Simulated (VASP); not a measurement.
# LiZnAs at 2 levels of theory: results, times and hardware

The system is a crystal of composition LiZnAs. A run at the r²SCAN level (3 atoms, 8×8×8 k mesh) finished in 3.0 min in VASP, with 1 MPI rank on an AMD EPYC 7R13 (Zen 3). Every run below took under five minutes.

Cell: 3 atoms, space group F-43m, edges of 4.175 Å, angles of 60°, 17.16 Å³ per atom. Single points, computed with VASP 6.6.1. Settings: no spin polarisation.
- PBE (plane waves to 750 eV with PAW (As, Li_sv, Zn); 6×6×6 mesh): 24 s with 1 MPI rank on an AMD EPYC 9R14 (Zen 4); gap 0.70 eV, pressure 1.9 GPa
- r²SCAN (plane waves to 830 eV with PAW (As, Li_sv, Zn); 8×8×8 mesh): 3.0 min with 1 MPI rank on an AMD EPYC 7R13 (Zen 3); gap 1.23 eV, pressure 0.1 GPa

No ratio is drawn from the two times, since the runs differ in hardware and settings. The time of r²SCAN includes a first step with PBE, which took 35 s. A busy host probably lengthened the run of r²SCAN.

Each step of the r²SCAN run was launched with `mpirun -np 1 vasp_std > vasp.out`.

Each time is the wall time of a single run on a shared host, where other jobs can slow it. Gaps are read on the k mesh, which can miss the band edges. The results hold for the settings shown, and need not be converged.
